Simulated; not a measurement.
# How long does HSE06 take for Mo17S36?

The system is a supercell of composition Mo17S36 with a charge of −2 per cell. A run at the HSE06 level (53 atoms, 1×1×1 shifted k mesh) finished in 79 s, on one NVIDIA H100 GPU and 2 threads of an AMD EPYC 7R13 (Zen 3), building on an earlier run. Every run below took under five minutes.

Cell: 53 atoms, edges of 9.367, 9.367 and 12.083 Å, angles of 90°, 90° and 120°, 17.32 Å³ per atom. Single points with forces, computed with an electronic-structure code. Settings: a 1×1×1 shifted k mesh; spin-polarised; total moment held. Hardware for each run: one NVIDIA H100 GPU and 2 threads of an AMD EPYC 7R13 (Zen 3).
- LDA (plane waves to 420 eV with PAW (an earlier set)): 15 s; gap 0.14 eV, largest force 0.394 eV/Å, net moment 2.00 μB
- PBE (plane waves to 550 eV with PAW (an earlier set)): 13 s; gap 0.22 eV, largest force 0.018 eV/Å, net moment 2.00 μB
- r²SCAN (plane waves to 500 eV with PAW (an earlier set)): 13 s; gap 0.31 eV, largest force 0.243 eV/Å, net moment 2.00 μB
- HSE06 (plane waves to 420 eV with PAW (an earlier set); started from an earlier run; also populations, field gradients and analysis of states): 79 s; largest force 0.614 eV/Å

No ratio to PBE is drawn for r²SCAN or HSE06, since the runs differ in settings. At one k point in this cell, the results of HSE06 may be off.

Times are wall-clock times, each measured once on a host shared with other jobs, which makes it rough. Other jobs may have used the GPU too. The program was a development build of December 2026, and later builds may differ in speed. With spin, its times can include a search for a lower state. Gaps lie between the cell's highest filled and lowest empty level on the k mesh. The 1×1×1 mesh is coarse, and a denser one would cost more. The results hold for the settings shown, and need not be converged.
